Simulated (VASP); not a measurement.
# How long does r²SCAN take for Ti4N3O?

The system is a supercell of composition Ti4N3O. A relaxation of cell and atoms at the r²SCAN level (8 atoms, 8×8×8 k mesh) took 24 min in VASP, with 1 MPI rank on an AMD EPYC (Zen 5).

Starting cell: 8 atoms, edges of 4.240 Å, angles of 90°, 9.53 Å³ per atom. Relaxations of cell and atoms, computed with VASP 6.6.1. Settings: no spin polarisation.

| Method | Basis | k mesh | Relaxed volume (Å³/atom) | Gap (eV) | Wall time | Hardware |
| --- | --- | --- | --- | --- | --- | --- |
| PBE | PAW (N, O, Ti_sv), 600 eV | 10×10×10 | 9.64 | none | 3.3 min | 4 MPI ranks, Intel Xeon Platinum 8559C (Emerald Rapids) |
| PBEsol | PAW (N, O, Ti_sv), 600 eV | 10×10×10 | 9.33 | none | 1.8 min | 4 MPI ranks, AMD EPYC 9R45 (Zen 5) |
| r²SCAN | PAW (N, O, Ti_sv), 660 eV | 8×8×8 | 9.57 | none | 24 min | 1 MPI rank, AMD EPYC (Zen 5) |

No ratio to PBE is drawn for r²SCAN, since the runs differ in hardware and settings. The time of r²SCAN includes a first relaxation with PBE, which took 4.6 min.

Each step of the r²SCAN run was launched with `mpirun -np 1 vasp_std > vasp.out`.

Each time is the wall time of a single run on a host shared with other jobs, which makes it rough. Results belong to these settings; their convergence is not shown here.
